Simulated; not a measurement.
C4H5BClN: results and run times by method

C4H5BClN (SMILES Bn1cccc1Cl) has 12 atoms, and is taken here as neutral and with spin multiplicity 1. A run at the CCSD(T)/def2-SVP level (127 basis functions) took 29 s, on 2 threads of an AMD EPYC 7R43 (Zen 3).

Neighbour distances include: C–Cl 1.72 Å, C–N 1.40 to 1.41 Å, C–C 1.36 to 1.44 Å, B–N 1.42 Å. Single points, computed with an electronic-structure code. Hardware for each run: 2 threads of an AMD EPYC 7R43 (Zen 3).

Method   Basis                       Energy (hartree)  Correlation energy (hartree)  Wall time  Notes
MP2      def2-TZVPP (298 functions)  −694.23411        −1.12257                      14 s       11 frozen orbitals
CCSD(T)  def2-SVP (127 functions)    −693.68372        −0.98749                      29 s       11 frozen orbitals

No ratio is drawn from the two times, since the runs differ in settings.

Another geometry was used too. Neighbour distances include: C–Cl 1.71 Å, C–N 1.39 Å, C–C 1.35 to 1.42 Å, B–N 1.41 Å. Single point, run with an electronic-structure code. Settings: def2-SVP (127 functions); no search from other starts. r²SCAN-D4 took 4.8 s on 2 threads of an AMD EPYC 7R43 (Zen 3). Result: energy −694.75095 hartree, HOMO–LUMO gap 3.44 eV.

The CCSD(T)/def2-SVP run was launched with:
    dft run input.yaml --threads 2 --pin off --max-ram 5220MiB --events-out events.jsonl --progress --plain --runs-dir runs

Times are wall-clock times, each measured once on a shared host, where other jobs can slow it. The program was a development build of December 2026, and later builds may differ in speed. Unless noted, its times include a search for a lower state from other starts. The results hold for the settings shown, and need not be converged.
